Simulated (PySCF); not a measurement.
# SiHF: results and run times by method

The system is SiHF in a periodic box. A run at the G₀W₀@PBE0 level (3 atoms, 1×1×1 k mesh) took 6.7 s in PySCF, on 2 threads of an Intel Xeon at 2.7 GHz, building on an earlier run. Every run below took under ten seconds.

Cell: 3 atoms, edges of 11.000 Å, angles of 90°. Single points, computed with PySCF 2.14.0. Settings: Gaussian basis def2-svp (all-electron); a 1×1×1 k mesh; no spin polarisation; integrals read from an earlier run. Each run used 2 threads of an Intel Xeon at 2.7 GHz.

| Method | Gap (eV) | Correlation energy (eV/atom) | Wall time | Notes |
| --- | --- | --- | --- | --- |
| RPA@PBE | – | −3.891 | 9.6 s | 6 frozen bands; time includes a second solve with a finite-size correction |
| G₀W₀@PBE0 | 9.22 | – | 6.7 s | 6 frozen bands |

No ratio is drawn from the two times, because of a start from an earlier run. The 9.22 eV of G₀W₀@PBE0 is a quasiparticle gap; its starting point has 4.37 eV.

The G₀W₀@PBE0 run was launched with `OMP_NUM_THREADS=2 python -u run.py > log`.

Times are wall-clock times, each measured once on a shared host, where other jobs can slow it. Gaps lie between the cell's highest filled and lowest empty level on the k mesh. Results belong to these settings; their convergence is not shown here.
